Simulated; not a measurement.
# Si2H6OClF3: results and run times by method

Si2H6OClF3 has 13 atoms, and is taken here as neutral and with spin multiplicity 1. A run at the CCSD(T)/def2-TZVPP level (334 basis functions) needed 7.0 s, on one NVIDIA H100 GPU and 4 threads of an AMD EPYC 7R13 (Zen 3). Every run below took under ten seconds.

Neighbour distances: Si–Cl 2.00 Å, Si–F 1.57 Å, Si–H 1.48 to 1.49 Å, O–H 0.96 Å. No bond of normal length joins SiClF3, SiH4 and H2O, which come within 2.17 Å. The geometry need not be a minimum. Single points, run with an electronic-structure code.

| Method | Basis | Energy (hartree) | Correlation energy (hartree) | HOMO–LUMO gap (eV) | Wall time | Hardware | Notes |
| --- | --- | --- | --- | --- | --- | --- | --- |
| BLYP-D4 | def2-TZVPP (334 functions) | −1417.96990 | – | – | 2.4 s | 1 × NVIDIA H100 + 4 threads, AMD EPYC 7R13 (Zen 3) |  |
| PBE-D4 | def2-TZVPP (334 functions) | −1417.14375 | – | – | 2.5 s | 1 × NVIDIA H100 + 4 threads, AMD EPYC 7R13 (Zen 3) |  |
| B97M-V | def2-TZVPP (334 functions) | −1417.60717 | – | – | 3.7 s | 1 × NVIDIA H100 + 4 threads, AMD EPYC 7R13 (Zen 3) |  |
| r²SCAN-D4 | def2-TZVPP (334 functions) | −1417.76526 | – | – | 4.3 s | 1 × NVIDIA H100 + 4 threads, AMD EPYC 7R13 (Zen 3) |  |
| HF | STO-3G (53 functions) | −1397.29905 | – | – | 0.30 s | 4 threads, AMD EPYC 7R13 (Zen 3) |  |
| B3LYP-D4 | def2-TZVPP (334 functions) | −1418.08309 | – | – | 4.0 s | 1 × NVIDIA H100 + 4 threads, AMD EPYC 7R13 (Zen 3) |  |
| PBE0-D4 | def2-TZVPP (334 functions) | −1417.24249 | – | 9.63 | 3.4 s | 1 × NVIDIA H100 + 4 threads, AMD EPYC 7R13 (Zen 3) |  |
| ωB97M-V | def2-TZVPP (334 functions) | −1417.83757 | – | – | 3.6 s | 1 × NVIDIA H100 + 4 threads, AMD EPYC 7R13 (Zen 3) |  |
| B2PLYP | def2-TZVPP (334 functions) | −1417.43059 | – | – | 3.5 s | 1 × NVIDIA H100 + 4 threads, AMD EPYC 7R13 (Zen 3) | 19 frozen orbitals |
| MP2 | def2-QZVPP (618 functions) | −1416.14716 | −1.58770 | – | 4.4 s | 1 × NVIDIA H100 + 4 threads, AMD EPYC 7R13 (Zen 3) | 19 frozen orbitals |
| RPA@PBE | def2-TZVPP (334 functions) | −1416.71258 | −2.29776 | – | 3.4 s | 1 × NVIDIA H100 + 4 threads, AMD EPYC 7R13 (Zen 3) | 19 frozen orbitals |
| CCSD(T) | def2-TZVPP (334 functions) | −1416.05884 | −1.54961 | – | 7.0 s | 1 × NVIDIA H100 + 4 threads, AMD EPYC 7R13 (Zen 3) | 19 frozen orbitals |

No ratio to PBE-D4/def2-TZVPP is drawn for the higher levels, because of different settings or a GPU on a shared host.

The CCSD(T)/def2-TZVPP run was launched with `dft run in.yaml --threads 4 --pin off --events-out ev --progress --plain --max-ram 66560MiB --backend cuda --devices 0, --max-vram 37GiB`.

Times are wall-clock times, each measured once on a shared host, where other jobs can slow it. Other jobs may have used the GPU too. The times of the program are those of a development build of December 2026. Unless noted, its times include a search for a lower state from other starts. Results belong to these settings; their convergence is not shown here.
